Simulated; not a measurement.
# What PBE and CCSD(T) cost for CH6AlF3Si

CH6AlF3Si has 12 atoms, and is taken here as neutral and with spin multiplicity 1. A run at the CCSD(T)/def2-TZVPP level (292 basis functions) needed 4.3 min, on 8 threads of an Arm Neoverse V1. Every run below took under five minutes.

Neighbour distances include: Si–F 1.67 Å, Al–F 1.65 to 1.97 Å, Al–C 1.93 Å, Si–H 1.47 to 1.48 Å. The geometry need not be a minimum. Single points, run with an electronic-structure code. Each one ran with 8 threads of an Arm Neoverse V1.

| Method | Basis | Energy (hartree) | Correlation energy (hartree) | HOMO–LUMO gap (eV) | Wall time | Notes |
| --- | --- | --- | --- | --- | --- | --- |
| LDA | def2-TZVPP (292 functions) | −869.04287 | – | – | 1.1 s |  |
| PBE-D4 | def2-TZVPP (292 functions) | −872.93654 | – | – | 1.6 s |  |
| B97M-V | def2-TZVPP (292 functions) | −873.33403 | – | – | 7.5 s |  |
| r²SCAN-D4 | def2-TZVPP (292 functions) | −873.37676 | – | – | 3.5 s |  |
| HF | STO-3G (44 functions) | −859.78883 | – | – | 0.15 s |  |
| B3LYP-D4 | def2-TZVPP (292 functions) | −873.64174 | – | – | 2.2 s |  |
| PBE0-D4 | def2-TZVPP (292 functions) | −872.99982 | – | 7.50 | 2.7 s |  |
| ωB97M-V | def2-TZVPP (292 functions) | −873.43661 | – | – | 7.0 s |  |
| B2PLYP | def2-TZVPP (292 functions) | −873.14717 | – | – | 4.6 s | 14 frozen orbitals |
| MP2 | def2-QZVPP (548 functions) | −872.22707 | −1.24562 | – | 19 s | 14 frozen orbitals |
| RPA@PBE | def2-TZVPP (292 functions) | −872.69145 | −1.82321 | – | 4.8 s | 14 frozen orbitals |
| CCSD(T) | def2-TZVPP (292 functions) | −872.16359 | −1.21643 | – | 4.3 min | 14 frozen orbitals |

With matching settings and hardware, B2PLYP/def2-TZVPP took about 2.8 times as long as PBE-D4/def2-TZVPP, RPA@PBE/def2-TZVPP about 3.0 times and CCSD(T)/def2-TZVPP about 160 times. No ratio to PBE-D4/def2-TZVPP is drawn for MP2/def2-QZVPP, since the runs differ in settings.

The CCSD(T)/def2-TZVPP run was launched with `dft run in.yaml --threads 8 --pin off --events-out ev --progress --plain --max-ram 19148MiB`.

Times are wall-clock times, each measured once on a shared host, where other jobs can slow it. The times of the program are those of a development build of December 2026. Unless noted, its times include a search for a lower state from other starts. Results belong to these settings; their convergence is not shown here.
